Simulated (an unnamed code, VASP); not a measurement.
# The cost of calculations on Hf3Ge

The system is a crystal of composition Hf3Ge. A relaxation of cell and atoms at the r²SCAN level (8 atoms, 3×3×3 k mesh) finished in 12 min in VASP, with 1 MPI rank on an Intel Xeon.

Starting cell: 8 atoms, space group Pm-3n, edges of 5.598 Å, angles of 90°, 21.93 Å³ per atom. Relaxation of cell and atoms, run with VASP 6.6.1. Settings: plane waves to 550 eV with PAW (Ge_d, Hf_pv); a 3×3×3 k mesh; no spin polarisation. r²SCAN took 12 min with 1 MPI rank on an Intel Xeon. Result: relaxed volume 19.85 Å³/atom, no gap.

The time of r²SCAN includes a first relaxation with PBE, which took 2.6 min.

Starting cell: 8 atoms, space group Pm-3n, edges of 5.061 Å, angles of 90°, 16.20 Å³ per atom. Relaxation of cell and atoms, computed with the unnamed code. Settings: plane waves to 420 eV with PAW; a 3×3×3 k mesh; no spin polarisation. PBE result: relaxed volume 20.19 Å³/atom, no gap.

Each step of the r²SCAN run was launched with `mpirun -np 1 vasp_std > vasp.out`.

Each time is the wall time of a single run on a shared host, where other jobs can slow it. The unnamed code was a development build of December 2026. The results hold for the settings shown, and need not be converged.
